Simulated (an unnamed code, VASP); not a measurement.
# What PBE and HSE06 cost for RaCl2

The system is a crystal of composition RaCl2. A run at the HSE06 level (3 atoms, 4×4×2 k mesh) needed 9.1 min in VASP, with 1 MPI rank on an AMD EPYC (Zen 5).

Cell: 3 atoms, space group P-3m1, edges of 4.968, 4.968 and 8.084 Å, angles of 90°, 90° and 120°, 57.59 Å³ per atom. Single points with forces, stress and fields on a grid, computed with VASP 6.6.1. Settings: no spin polarisation.

| Method | Basis | k mesh | Gap (eV) | Pressure (GPa) | Largest force (eV/Å) | Wall time | Hardware |
| --- | --- | --- | --- | --- | --- | --- | --- |
| PBE | PAW (Cl, Ra_sv), 500 eV | 6×6×4 | 5.05 | 0.0 | 0.008 | 53 s | 1 MPI rank, Intel Xeon |
| r²SCAN | PAW (Cl, Ra_sv), 550 eV | 6×6×4 | 5.82 | −0.1 | 0.025 | 5.3 min | 1 MPI rank, Intel Xeon |
| HSE06 | PAW (Cl, Ra_sv), 400 eV | 4×4×2 | 6.30 | −0.3 | 0.047 | 9.1 min | 1 MPI rank, AMD EPYC (Zen 5) |

No ratio to PBE is drawn for r²SCAN or HSE06, since the runs differ in hardware or settings. The times of r²SCAN and HSE06 include a first step with PBE, which took 79 s and 16 s.

Starting cell: 3 atoms, space group P-3m1, edges of 4.970, 4.970 and 8.144 Å, angles of 90°, 90° and 120°, 58.08 Å³ per atom. Relaxation at fixed volume, computed with the unnamed code. Settings: plane waves to 600 eV with PAW; a 6×6×4 k mesh; no spin polarisation. r²SCAN result: gap 5.83 eV.

Each step of the HSE06 run was launched with `mpirun -np 1 vasp_std > vasp.out`.

Each time is the wall time of a single run on a shared host, where other jobs can slow it. The unnamed code was a development build of December 2026. Gaps are read on the k mesh, which can miss the band edges. The results hold for the settings shown, and need not be converged.
